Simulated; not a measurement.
# The cost of calculations on Cs2I2

Cs2I2 has 4 atoms, and is taken here as neutral and with spin multiplicity 1. A run at the CCSD(T)/def2-TZVPP level (172 basis functions) took 96 s, on 4 threads of an Arm Neoverse V2, building on an earlier run. Every run below took under five minutes.

Neighbour distances: Cs–Cs 5.05 Å, Cs–I 3.64 Å. Single points, run with an electronic-structure code. Settings: no search from other starts; core potential; started from an earlier run. Each one ran with 4 threads of an Arm Neoverse V2.

| Method | Basis | Energy (hartree) | Correlation energy (hartree) | HOMO–LUMO gap (eV) | Wall time | Notes |
| --- | --- | --- | --- | --- | --- | --- |
| PBE-D4 | def2-TZVP (158 functions) | −635.93974 | – | 3.47 | 2.1 s | also forces |
| revPBE-D4 | def2-TZVP (158 functions) | −636.09455 | – | 3.39 | 1.9 s |  |
| B97M-V | def2-TZVP (158 functions) | −635.94437 | – | 3.77 | 11 s |  |
| r²SCAN-D4 | def2-TZVP (158 functions) | −636.21232 | – | 4.32 | 3.2 s |  |
| CAM-B3LYP-D4 | def2-TZVP (158 functions) | −635.90941 | – | 6.54 | 2.9 s |  |
| PBE0-D4 | def2-TZVP (158 functions) | −635.98475 | – | 4.98 | 2.6 s |  |
| ωB97M-V | def2-TZVP (158 functions) | −635.78771 | – | 7.54 | 12 s |  |
| MP2 | def2-TZVP (158 functions) | −634.49103 | −1.20979 | – | 1.6 s | 8 frozen orbitals |
| RPA@PBE | def2-TZVP (158 functions) | −634.80208 | −1.54677 | – | 4.4 s | 8 frozen orbitals |
| CCSD(T) | def2-TZVPP (172 functions) | −634.55941 | −1.27760 | – | 96 s | 8 frozen orbitals |

No ratio to PBE-D4/def2-TZVP is drawn for the higher levels, since the runs differ in settings.

The CCSD(T)/def2-TZVPP run was launched with `dft run in.yaml --threads 4 --pin off --events-out ev --progress --plain --max-ram 3916MiB`.

Each time is the wall time of a single run on a host shared with other jobs, which makes it rough. The times of the program are those of a development build of December 2026. The results hold for the settings shown, and need not be converged.
